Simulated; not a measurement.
# What PBE and CCSD(T) cost for CH5AlGeO

CH5AlGeO (SMILES O=[CH][GeH2][AlH2]) has 9 atoms, and is taken here as neutral and with spin multiplicity 3, which need not be its ground state. A run at the CCSD(T)/cc-pVDZ level (98 basis functions) took 3.3 min, on 1 thread of an Arm Neoverse V2. Every run below took under five minutes.

Neighbour distances include: Al–Ge 2.48 Å, Ge–C 2.01 Å, C–O 1.20 Å, Ge–H 1.54 to 1.55 Å. Single points, run with an electronic-structure code. Settings: cc-pVDZ (98 functions); unrestricted. Each one ran with 1 thread of an Arm Neoverse V2.

| Method | Energy (hartree) | Correlation energy (hartree) | Wall time | Notes |
| --- | --- | --- | --- | --- |
| PBE | −2435.01418 | – | 29 s |  |
| revPBE | −2435.36062 | – | 28 s |  |
| r²SCAN | −2435.50365 | – | 69 s |  |
| HF | −2432.77846 | – | 14 s |  |
| B3LYP | −2435.66787 | – | 33 s |  |
| PBE0 | −2435.09222 | – | 35 s |  |
| MP2 | −2433.22629 | −0.44783 | 13 s | 16 frozen orbitals |
| CCSD(T) | −2433.30522 | −0.52676 | 3.3 min | 16 frozen orbitals |

No ratio to PBE is drawn for the higher levels, because of different settings or searches for a lower state. MP2 gives 85 % of the correlation energy of CCSD(T).

The CCSD(T) run was launched with `dft run molecule.yaml --threads 1 --pin off --max-ram 2610MiB --events-out events.jsonl --progress --plain --runs-dir runs`.

Times are wall-clock times, each measured once on a host shared with other jobs, which makes it rough. The times of the program are those of a development build of December 2026. Unless noted, its times include a search for a lower state from other starts. Results belong to these settings; their convergence is not shown here.
